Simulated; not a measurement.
# What r²SCAN and CCSD(T) cost for CH9Ge2OP

CH9Ge2OP (SMILES [CH3][GeH2][O][GeH2][PH2]) has 14 atoms, and is taken here as neutral and with spin multiplicity 1. A run at the CCSD(T)/def2-SVP level (155 basis functions) needed 48 s, on 4 threads of an Arm Neoverse V1.

Neighbour distances include: Ge–P 2.35 Å, Ge–O 1.79 Å, Ge–C 1.95 Å, Ge–H 1.54 to 1.55 Å. Single points, computed with an electronic-structure code. Each run used 4 threads of an Arm Neoverse V1.
- MP2 (def2-TZVPP, 326 functions; 25 frozen orbitals): 11 s; energy −4610.65134 hartree, correlation energy −1.09350 hartree
- CCSD(T) (def2-SVP, 155 functions; 25 frozen orbitals): 48 s; energy −4609.76260 hartree, correlation energy −0.99541 hartree

No ratio is drawn from the two times, since the runs differ in settings.

Another geometry was used too. Neighbour distances include: Ge–P 2.30 Å, Ge–O 1.75 to 1.76 Å, Ge–C 1.97 Å, Ge–H 1.50 to 1.52 Å. Single point, run with an electronic-structure code. Settings: def2-SVP (155 functions); no search from other starts. r²SCAN-D4 took 2.5 s on 4 threads of an Arm Neoverse V1. Result: energy −4613.32227 hartree.

The CCSD(T)/def2-SVP run was launched with `dft run input.yaml --threads 4 --pin off --max-ram 7830MiB --events-out events.jsonl --progress --plain --runs-dir runs`.

Times are wall-clock times, each measured once on a shared host, where other jobs can slow it. The times of the program are those of a development build of December 2026. Unless noted, its times include a search for a lower state from other starts. The results hold for the settings shown, and need not be converged.
